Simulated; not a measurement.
# How long does HSE06 take for CuI?

The system is a periodic cell of composition CuI. A run at the HSE06 level (64 atoms, 1×1×1 k mesh) needed 63 s, on one NVIDIA H100 GPU and 11 threads of an AMD EPYC 7R13 (Zen 3). Every run below took under five minutes.

Cell: 64 atoms, space group F-43m, edges of 11.882 Å, angles of 90°, 26.21 Å³ per atom. Single points with forces, populations and analysis of states, run with an electronic-structure code. Settings: a 1×1×1 k mesh; no spin polarisation. Each one ran with one NVIDIA H100 GPU and 11 threads of an AMD EPYC 7R13 (Zen 3).

| Method | Basis | Gap (eV) | Wall time | Notes |
| --- | --- | --- | --- | --- |
| r²SCAN | PAW, 500 eV | 1.79 | 6.3 s |  |
| HSE06 | PAW, 420 eV | 2.78 | 63 s | also fields on a grid |

No cost ratio is given, since the runs differ in settings.

The HSE06 run was launched with `dft run in.yaml --threads 11 --pin off --max-ram 161500MiB --runs-dir r --events-out ev --progress --plain --backend cuda --devices 0, --max-vram 75GiB`.

Times are wall-clock times, each measured once on a host shared with other jobs, which makes it rough. Other jobs may have used the GPU too. The program was a development build of December 2026, and later builds may differ in speed. Gaps are read on the k mesh, which can miss the band edges. The results hold for the settings shown, and need not be converged.
